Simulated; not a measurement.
How long does PBE0 take for Ga10As9H26?

Ga10As9H26 has 45 atoms, and is taken here with a charge of −1 and with spin multiplicity 3, which need not be its ground state. A run at the PBE0-D4/def2-TZVP level (1068 basis functions) needed 37 s, on one NVIDIA H100 GPU and 11 threads of an AMD EPYC 7R13 (Zen 3). Every run below took under a minute.

Neighbour distances: Ga–As 2.44 to 2.57 Å, As–H 1.52 to 1.53 Å, Ga–H 1.58 to 1.59 Å. Single points, computed with an electronic-structure code. Settings: def2-TZVP (1068 functions); unrestricted; no search from other starts; density fitting. Each one ran with one NVIDIA H100 GPU and 11 threads of an AMD EPYC 7R13 (Zen 3).

Method   Energy (hartree)  Wall time  Notes
PBE-D4   −39381.64898      17 s       started from an earlier run
PBE0-D4  −39382.64456      37 s

No ratio is drawn from the two times, since the runs differ in settings. The highest filled level lies above zero in at least one run, where the extra charge is then held only by the finite basis.

The PBE0-D4 run was launched with:
    dft run in.yaml --threads 11 --pin off --events-out ev --progress --plain --max-ram 166912MiB --backend cuda --devices 0, --max-vram 75GiB

Each time is the wall time of a single run on a host shared with other jobs, which makes it rough. The times of the program are those of a development build of December 2026. Results belong to these settings; their convergence is not shown here.
